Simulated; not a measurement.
# The cost of calculations on SiNH3OCl

SiNH3OCl has 7 atoms, and is taken here with a charge of −1 and with spin multiplicity 1. A run at the PBE0/def2-TZVPD level (193 basis functions) needed 3.6 s, on 1 thread of an Arm Neoverse V2.

Neighbour distances include: Si–Cl 2.11 Å, Si–O 1.66 Å, Si–N 1.74 Å, O–H 0.97 Å. Single point, run with an electronic-structure code. Settings: def2-TZVPD (193 functions); no search from other starts. PBE0 took 3.6 s on 1 thread of an Arm Neoverse V2. Result: energy −881.26460 hartree.

Another geometry was used too. Neighbour distances include: Si–Cl 2.07 Å, Si–O 1.64 Å, Si–N 1.70 Å, O–H 0.96 Å. Single point, run with an electronic-structure code. Settings: def2-mTZVP (96 functions). CAM-B3LYP took 0.75 s on 4 threads of an Arm Neoverse V2. Result: energy −881.60263 hartree.

The PBE0/def2-TZVPD run was launched with `dft run input.yaml --threads 1 --pin off --max-ram 2610MiB --events-out events.jsonl --progress --plain --runs-dir runs`.

Each time is the wall time of a single run on a host shared with other jobs, which makes it rough. The program was a development build of December 2026, and later builds may differ in speed. Unless noted, its times include a search for a lower state from other starts. The results hold for the settings shown, and need not be converged.
